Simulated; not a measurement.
# LiMg63O64 at 2 levels of theory: results, times and hardware

The system is a supercell of composition LiMg63O64 with a charge of −2 per cell. A run at the r²SCAN level (128 atoms, 1×1×1 shifted k mesh) needed 17 s, on one NVIDIA GB300 GPU and 32 threads of an Arm Neoverse V2.

Cell: 128 atoms, edges of 11.920 Å, angles of 60°, 9.36 Å³ per atom. Single point with forces, populations and analysis of states, run with an electronic-structure code. Settings: plane waves to 500 eV with PAW; a 1×1×1 shifted k mesh; spin-polarised; symmetry off. r²SCAN took 17 s on one NVIDIA GB300 GPU and 32 threads of an Arm Neoverse V2. Result: no gap, largest force 0.072 eV/Å.

Starting cell: 128 atoms, edges of 11.920 Å, angles of 60°, 9.36 Å³ per atom. Its atoms' positions may differ from those above. Relaxation of the atoms, run with an electronic-structure code. Further output: populations. Settings: plane waves to 420 eV with PAW; a 1×1×1 shifted k mesh; spin-polarised; symmetry off. PBEsol took 10 s on one NVIDIA GB300 GPU and 32 threads of an Arm Neoverse V2. Result: no gap.

The r²SCAN run was launched with `dft run in.yaml --threads 32 --pin off --max-ram 171000MiB --runs-dir r --events-out ev --progress --plain --backend cuda --devices 0,`.

Each time is the wall time of a single run on a shared host, where other jobs can slow it. Other jobs may have used the GPU too. The times of the program are those of a development build of December 2026. With spin, its times can include a search for a lower state. The 1×1×1 mesh is coarse, and a denser one would cost more. Some runs may not have reached the lowest state. Results belong to these settings; their convergence is not shown here.
